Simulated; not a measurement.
How long does HSE06 take for W24CuSe48?

The system is a supercell of composition W24CuSe48. A run at the HSE06 level (73 atoms, 1×1×1 shifted k mesh) finished in 2.3 min, on one NVIDIA H100 GPU and 4 threads of an AMD EPYC 7R13 (Zen 3), building on an earlier run.

Cell: 73 atoms, edges of 11.258, 11.258 and 12.826 Å, angles of 90°, 90° and 120°, 19.29 Å³ per atom. Single points with forces, run with an electronic-structure code. Settings: spin-polarised; total moment held. Hardware for each run: one NVIDIA H100 GPU and 4 threads of an AMD EPYC 7R13 (Zen 3).

Method  Basis                         k mesh         Gap (eV)  Largest force (eV/Å)  Net moment (μB)  Wall time  Notes
PBE     PAW (an earlier set), 420 eV  2×2×2 shifted  none      0.107                 1.00             41 s       started from an earlier run; also populations, field gradients and analysis of states
r²SCAN  PAW (an earlier set), 500 eV  2×2×2 shifted  none      0.360                 1.00             35 s
HSE06   PAW (an earlier set), 420 eV  1×1×1 shifted  –         0.580                 –                2.3 min    started from an earlier run; also populations, field gradients and analysis of states

No ratio to PBE is drawn for r²SCAN or HSE06, since the runs differ in settings. At one k point in this cell, the results of HSE06 may be off.

Times are wall-clock times, each measured once on a host shared with other jobs, which makes it rough. Other jobs may have used the GPU too. The times of the program are those of a development build of December 2026. With spin, its times can include a search for a lower state. The results hold for the settings shown, and need not be converged.
